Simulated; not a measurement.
How long does CCSD(T) take for Si2NH4Cl2?

Si2NH4Cl2 (SMILES Cl[SiH]N[SiH2]Cl) has 9 atoms, and is taken here as neutral and with spin multiplicity 2. A run at the CCSD(T)/def2-TZVPP level (255 basis functions) needed 20 s, on one NVIDIA H100 GPU and 2 threads of an AMD EPYC 7R13 (Zen 3).

Neighbour distances: Si–Cl 2.06 Å, Si–N 1.72 Å, Si–H 1.48 to 1.49 Å, N–H 1.01 Å. Single points, computed with an electronic-structure code. Settings: unrestricted.

Method     Basis                       Energy (hartree)  Correlation energy (hartree)  Dipole (D)  Wall time  Hardware                                            Notes
PBE-D4     def2-TZVPP (255 functions)  −1555.98999       –                             1.59        7.0 s      2 threads, AMD EPYC 7R13 (Zen 3)                    also forces
r²SCAN-D4  def2-TZVPP (255 functions)  −1556.59041       –                             1.61        14 s       2 threads, AMD EPYC 7R13 (Zen 3)                    also forces
B3LYP-D4   def2-TZVPP (255 functions)  −1556.81530       –                             1.58        16 s       2 threads, AMD EPYC 7R13 (Zen 3)                    also forces
PBE0-D4    def2-TZVPP (255 functions)  −1556.12571       –                             –           15 s       2 threads, AMD EPYC 7R13 (Zen 3)
ωB97M-V    def2-TZVPP (255 functions)  −1556.61773       –                             1.56        35 s       2 threads, AMD EPYC 7R13 (Zen 3)                    also forces
B2PLYP     def2-TZVPP (255 functions)  −1556.18371       –                             –           15 s       2 threads, AMD EPYC 7R13 (Zen 3)                    21 frozen orbitals
MP2        def2-QZVPP (457 functions)  −1554.77139       −0.87579                      –           8.0 s      1 × NVIDIA H100 + 2 threads, AMD EPYC 7R13 (Zen 3)  21 frozen orbitals
CCSD(T)    def2-TZVPP (255 functions)  −1554.74892       −0.90024                      –           20 s       1 × NVIDIA H100 + 2 threads, AMD EPYC 7R13 (Zen 3)  21 frozen orbitals

No ratio to PBE-D4/def2-TZVPP is drawn for the higher levels, because of different hardware or settings or searches for a lower state.

Neighbour distances at the start: Si–Cl 2.01 to 2.02 Å, Si–N 1.73 Å, Si–H 1.46 Å, N–H 1.01 Å. Geometry optimisation, run with an electronic-structure code. Settings: def2-TZVP (203 functions); unrestricted. PBE0-D4 took 97 s on one NVIDIA H100 GPU and 2 threads of an AMD EPYC 7R13 (Zen 3). Result: energy −1556.12396 hartree, dipole 1.64 D.

The CCSD(T)/def2-TZVPP run was launched with:
    dft run in.yaml --threads 2 --pin off --events-out ev --progress --plain --max-ram 32768MiB --backend cuda --devices 0, --max-vram 18GiB

Times are wall-clock times, each measured once on a host shared with other jobs, which makes it rough. Other jobs may have used the GPU too. The program was a development build of December 2026, and later builds may differ in speed. Unless noted, its times include a search for a lower state from other starts. Results belong to these settings; their convergence is not shown here.
